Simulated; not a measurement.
# Timings for W18Se35Cl: PBE, HSE06 and more

The system is a supercell of composition W18Se35Cl with a charge of +1 per cell. A run at the HSE06 level (54 atoms, 1×1×1 shifted k mesh) needed 43 s, on one NVIDIA H100 GPU and 2 threads of an AMD EPYC 7R13 (Zen 3), building on an earlier run. Every run below took under a minute.

Cell: 54 atoms, edges of 9.750, 9.750 and 12.826 Å, angles of 90°, 90° and 120°, 19.55 Å³ per atom. Single points with forces, computed with an electronic-structure code. Settings: a 1×1×1 shifted k mesh; no spin polarisation. Hardware for each run: one NVIDIA H100 GPU and 2 threads of an AMD EPYC 7R13 (Zen 3).

| Method | Basis | Gap (eV) | Largest force (eV/Å) | Wall time | Notes |
| --- | --- | --- | --- | --- | --- |
| PBE | PAW (an earlier set), 550 eV | 1.52 | 0.008 | 3.5 s |  |
| r²SCAN | PAW (an earlier set), 500 eV | 1.67 | 0.389 | 4.1 s |  |
| HSE06 | PAW (an earlier set), 420 eV | – | 0.571 | 43 s | started from an earlier run; also populations and analysis of states |

No ratio to PBE is drawn for r²SCAN or HSE06, since the runs differ in settings. At one k point in this cell, the results of HSE06 may be off.

Each time is the wall time of a single run on a shared host, where other jobs can slow it. Other jobs may have used the GPU too. The program was a development build of December 2026, and later builds may differ in speed. Gaps lie between the cell's highest filled and lowest empty level on the k mesh. The 1×1×1 mesh is coarse, and a denser one would cost more. Results belong to these settings; their convergence is not shown here.
